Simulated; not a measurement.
How long does CCSD(T) take for CH5ClN2OW?

CH5ClN2OW has 11 atoms, and is taken here as neutral and with spin multiplicity 1. A run at the CCSD(T)/def2-SVP level (131 basis functions) finished in 56 s, on 2 threads of an Arm Neoverse V1. Every run below took under a minute.

Neighbour distances include: W–Cl 2.34 Å, W–N 1.73 to 1.95 Å, W–C 1.90 Å, C–O 1.34 Å. Single points, computed with an electronic-structure code. Settings: core potential. Each run used 2 threads of an Arm Neoverse V1.

Method   Basis                       Energy (hartree)  Correlation energy (hartree)  Wall time  Notes
MP2      def2-TZVPP (292 functions)  −752.12711        −1.53984                      14 s       9 frozen orbitals
CCSD(T)  def2-SVP (131 functions)    −751.35028        −1.22297                      56 s       9 frozen orbitals

No ratio is drawn from the two times, since the runs differ in settings.

The CCSD(T)/def2-SVP run was launched with:
    dft run input.yaml --threads 2 --pin off --max-ram 6090MiB --events-out events.jsonl --progress --plain --runs-dir runs

Each time is the wall time of a single run on a host shared with other jobs, which makes it rough. The times of the program are those of a development build of December 2026. Unless noted, its times include a search for a lower state from other starts. The results hold for the settings shown, and need not be converged.
